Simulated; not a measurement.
# C4H5FO2: results and run times by method

C4H5FO2 (SMILES C=C(CF)OC=O) has 12 atoms, and is taken here as neutral and with spin multiplicity 1. A run at the r²SCAN-D4/def2-SVP level (123 basis functions) finished in 2.0 s, on 2 threads of an Intel Xeon. Every run below took under ten seconds.

Neighbour distances: C–F 1.37 Å, C–O 1.20 to 1.39 Å, C–C 1.32 to 1.50 Å, C–H 1.07 to 1.10 Å. Single points, computed with an electronic-structure code. Hardware for each run: 2 threads of an Intel Xeon.
- r²SCAN-D4 (def2-SVP, 123 functions; no search from other starts): 2.0 s; energy −405.17541 hartree
- HF (STO-3G, 40 functions): 0.38 s; energy −398.17668 hartree

No cost ratio is given, since the runs differ in settings.

The r²SCAN-D4/def2-SVP run was launched with `dft run input.yaml --threads 2 --pin off --max-ram 4350MiB --events-out events.jsonl --progress --plain --runs-dir runs`.

Each time is the wall time of a single run on a host shared with other jobs, which makes it rough. The program was a development build of December 2026, and later builds may differ in speed. Unless noted, its times include a search for a lower state from other starts. The results hold for the settings shown, and need not be converged.
